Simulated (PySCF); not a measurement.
# The cost of calculations on C3H6F3OSi

C3H6F3OSi (SMILES CC1(C(F)(F)F)O[SiH3-]1) has 14 atoms, and is taken here with a charge of −1 and with spin multiplicity 1. A run at the ωB97X-D3(BJ)/ma-def2-TZVP level (322 basis functions) needed 26 s in PySCF, on 1 thread of an Arm Neoverse V2. Every run below took under a minute.

Neighbour distances include: Si–O 1.72 Å, Si–C 1.99 Å, C–F 1.35 to 1.38 Å, C–O 1.46 Å. Single points, computed with PySCF 2.14.0 (with in-house routines). Settings: density fitting. Hardware for each run: 1 thread of an Arm Neoverse V2.

| Method | Basis | Energy (hartree) | HOMO–LUMO gap (eV) | Wall time |
| --- | --- | --- | --- | --- |
| PBE0-D3(BJ) | 6-31G* (128 functions) | −781.55575 | 6.43 | 4.8 s |
| ωB97X-D3(BJ) | ma-def2-TZVP (322 functions) | −782.55604 | 7.29 | 26 s |

No ratio is drawn from the two times, since the runs differ in settings.

Each time is the wall time of a single run on a shared host, where other jobs can slow it. Results belong to these settings; their convergence is not shown here.
